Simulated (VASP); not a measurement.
# The cost of calculations on RbV3O8

The system is a periodic cell of composition RbV3O8. A run at the r²SCAN level (24 atoms, 4×3×3 k mesh) finished in 4.8 min in VASP, on one NVIDIA H100 GPU and 1 MPI rank on an AMD EPYC 7R13 (Zen 3). Every run below took under ten minutes.

Cell: 24 atoms, space group P2_1/m, edges of 5.007, 8.417 and 7.907 Å, angles of 90°, 96.9° and 90°, 13.78 Å³ per atom. Single points with forces, stress and field gradients, computed with VASP 6.6.1. Settings: plane waves to 520 eV with PAW (O, Rb_sv, V_sv); a 4×3×3 k mesh; no spin polarisation.

| Method | Gap (eV) | Pressure (GPa) | Largest force (eV/Å) | Wall time | Hardware | Notes |
| --- | --- | --- | --- | --- | --- | --- |
| PBE | 1.97 | 3.2 | 0.191 | 5.2 min | 4 MPI ranks, Intel Xeon 6975P-C (Granite Rapids) | symmetry off |
| r²SCAN | 2.26 | −0.9 | 0.339 | 4.8 min | 1 × NVIDIA H100 + 1 MPI rank, AMD EPYC 7R13 (Zen 3) |  |

No cost ratio is given, since the runs differ in hardware and settings. The gap is 0.29 eV wider with r²SCAN than with PBE. The time of r²SCAN includes a first step with PBE, which took 90 s. A busy host probably lengthened the run of r²SCAN.

Each step of the r²SCAN run was launched with `mpirun -np 1 vasp_std > vasp.out`.

Each time is the wall time of a single run on a shared host, where other jobs can slow it. Other jobs may have used the GPU too. Gaps are read on the k mesh, which can miss the band edges. The results hold for the settings shown, and need not be converged.
